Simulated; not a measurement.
SrSnN2: results and run times by method

The system is a crystal of composition SrSnN2. A run at the G₀W₀@PBE level (4 atoms, 4×4×4 k mesh) finished in 5.0 min, on 2 threads of an Arm Neoverse V2. Every run below took under ten minutes.

Cell: 4 atoms, space group R-3m, edges of 6.107 Å, angles of 32.3°, 14.44 Å³ per atom. Single points, computed with an electronic-structure code. Settings: plane waves to 420 eV with PAW; no spin polarisation.

Method      k mesh  Gap (eV)  Pressure (GPa)  Largest force (eV/Å)  Wall time  Hardware                    Notes
PBEsol      6×6×6   1.01      −1.3            0.155                 2.1 s      4 threads, Arm Neoverse N1  also forces, stress and fields on a grid
HSE06       4×4×4   2.15      −2.1            0.113                 19 s       4 threads, Arm Neoverse N1  also forces, stress and fields on a grid
G₀W₀@HSE06  4×4×4   2.18      –               –                     3.2 min    2 threads, Arm Neoverse V2  217 empty bands; screening to 140 eV; contour deformation
G₀W₀@LDA    4×4×4   1.66      –               –                     95 s       2 threads, Arm Neoverse V2  217 empty bands; screening to 140 eV; contour deformation
G₀W₀@PBE    4×4×4   1.67      –               –                     5.0 min    2 threads, Arm Neoverse V2  399 empty bands; screening to 210 eV; contour deformation

No ratio to PBEsol is drawn for the higher levels, since the runs differ in hardware or settings. The 2.18 eV of G₀W₀@HSE06 is a quasiparticle gap; its starting point has 2.15 eV.

The G₀W₀@PBE run was launched with:
    dft run input.yaml --threads 2 --pin off --max-ram 3686MiB --backend cpu --events-out ev --progress --plain --runs-dir out

Times are wall-clock times, each measured once on a shared host, where other jobs can slow it. The times of the program are those of a development build of December 2026. Gaps are read on the k mesh, which can miss the band edges. Results belong to these settings; their convergence is not shown here.
